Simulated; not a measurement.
# What PBE and HSE06 cost for BSi72N96

The system is a supercell of composition BSi72N96. A run at the HSE06 level (169 atoms, 1×1×1 k mesh) finished in 24 min, on 8 threads of an Intel Xeon at 2.5 GHz (Skylake/Cascade Lake), building on an earlier run.

Cell: 169 atoms, edges of 13.273, 13.273 and 11.705 Å, angles of 90°, 90° and 120°, 10.57 Å³ per atom. Single points with forces, computed with an electronic-structure code. Settings: a 1×1×1 k mesh; spin-polarised; total moment held. Hardware for each run: 8 threads of an Intel Xeon at 2.5 GHz (Skylake/Cascade Lake).
- PBE (plane waves to 420 eV with PAW (an earlier set); started from an earlier run): 43 s; gap 1.10 eV, largest force 0.024 eV/Å, net moment 1.00 μB
- r²SCAN (plane waves to 500 eV with PAW (an earlier set)): 3.0 min; gap 1.72 eV, largest force 0.120 eV/Å, net moment 1.00 μB
- HSE06 (plane waves to 420 eV with PAW (an earlier set); started from an earlier run; also populations, field gradients and analysis of states): 24 min; gap 2.39 eV, largest force 0.141 eV/Å, net moment 1.00 μB

No ratio to PBE is drawn for r²SCAN or HSE06, since the runs differ in settings. From PBE to HSE06 the gap goes from 1.10 to 2.39 eV.

The HSE06 run was launched with `dft run input.yaml --threads 8 --pin off --max-ram 19783MiB --backend cpu --events-out ev --progress --plain --runs-dir out`.

Each time is the wall time of a single run on a shared host, where other jobs can slow it. The program was a development build of December 2026, and later builds may differ in speed. With spin, its times can include a search for a lower state. Gaps lie between the cell's highest filled and lowest empty level on the k mesh. Results belong to these settings; their convergence is not shown here.
